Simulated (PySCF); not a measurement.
# C2ErO4: results and run times by method

C2ErO4 has 7 atoms, and is taken here with a charge of +1 and with spin multiplicity 1. A run at the B3LYP level (117 basis functions) needed 6.1 s in PySCF, on 2 threads of an Arm Neoverse V2, building on an earlier run. Every run below took under ten seconds.

Neighbour distances: Er–O 1.98 Å, Er–C 2.94 Å, C–O 1.18 to 1.39 Å, C–C 1.57 Å. Single points with forces, computed with PySCF 2.14.0. Settings: Er lcecp-1-SVP with ECP57, O def2-SVP, C def2-SVP (117 functions); density fitting; 11 f electrons in the core, outside the multiplicity; started from an earlier run. Each run used 2 threads of an Arm Neoverse V2.

| Method | Energy (hartree) | HOMO–LUMO gap (eV) | Wall time |
| --- | --- | --- | --- |
| BP86 | −414.98562 | 2.11 | 6.8 s |
| TPSS | −414.97223 | 2.11 | 9.5 s |
| B3LYP | −414.92233 | 3.32 | 6.1 s |
| CAM-B3LYP | −414.74506 | 5.93 | 8.4 s |

No ratio to BP86 is drawn for TPSS, B3LYP or CAM-B3LYP, because of a start from an earlier run.

The B3LYP run was launched with `OMP_NUM_THREADS=2 python run.py`.

Each time is the wall time of a single run on a shared host, where other jobs can slow it. The results hold for the settings shown, and need not be converged.
